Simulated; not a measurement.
The cost of calculations on C5H6BrFS

C5H6BrFS (SMILES FCC1=C(Br)SCC1) has 14 atoms, and is taken here as neutral and with spin multiplicity 1. A run at the CCSD(T)/def2-SVP level (164 basis functions) took 79 s, on 4 threads of an Arm Neoverse V1. Every run below took under five minutes.

Neighbour distances include: C–Br 1.87 Å, C–S 1.76 to 1.83 Å, C–F 1.38 Å, C–C 1.34 to 1.53 Å. Single points, run with an electronic-structure code. Hardware for each run: 4 threads of an Arm Neoverse V1.

Method   Basis                       Energy (hartree)  Correlation energy (hartree)  Wall time  Notes
MP2      def2-TZVPP (360 functions)  −3263.83178       −1.51896                      17 s       20 frozen orbitals
CCSD(T)  def2-SVP (164 functions)    −3262.83321       −1.31547                      79 s       20 frozen orbitals

No ratio is drawn from the two times, since the runs differ in settings.

Another geometry was used too. Neighbour distances include: C–Br 1.88 Å, C–S 1.76 to 1.83 Å, C–F 1.36 Å, C–C 1.33 to 1.53 Å. Single point, computed with an electronic-structure code. Settings: def2-SVP (164 functions); no search from other starts. r²SCAN-D4 took 2.8 s on 4 threads of an Arm Neoverse V1. Result: energy −3265.45591 hartree.

The CCSD(T)/def2-SVP run was launched with:
    dft run input.yaml --threads 4 --pin off --max-ram 7830MiB --events-out events.jsonl --progress --plain --runs-dir runs

Times are wall-clock times, each measured once on a shared host, where other jobs can slow it. The times of the program are those of a development build of December 2026. Unless noted, its times include a search for a lower state from other starts. The results hold for the settings shown, and need not be converged.
